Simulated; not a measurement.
CH6BCl2N at 2 levels of theory: results, times and hardware

CH6BCl2N has 11 atoms, and is taken here with a charge of +1 and with spin multiplicity 2. A run at the r²SCANh-D4/aug-cc-pVTZ level (376 basis functions) took 6.4 min, on 4 threads of an Arm Neoverse V2. Every run below took under ten minutes.

Neighbour distances include: B–Cl 1.85 Å, B–N 1.63 Å, B–C 1.59 Å, N–H 1.02 Å. Single points, computed with an electronic-structure code. Hardware for each run: 4 threads of an Arm Neoverse V2.

Method      Basis                        Energy (hartree)  Wall time  Notes
B97         def2-TZVP (203 functions)    −1041.40096       44 s       restricted open-shell
r²SCANh-D4  aug-cc-pVTZ (376 functions)  −1041.43736       6.4 min    unrestricted

No ratio is drawn from the two times, since the runs differ in settings.

The r²SCANh-D4/aug-cc-pVTZ run was launched with:
    dft run in.yaml --threads 4 --pin off --events-out ev --progress --plain --max-ram 10444MiB

Times are wall-clock times, each measured once on a shared host, where other jobs can slow it. The program was a development build of December 2026, and later builds may differ in speed. Unless noted, its times include a search for a lower state from other starts. Results belong to these settings; their convergence is not shown here.
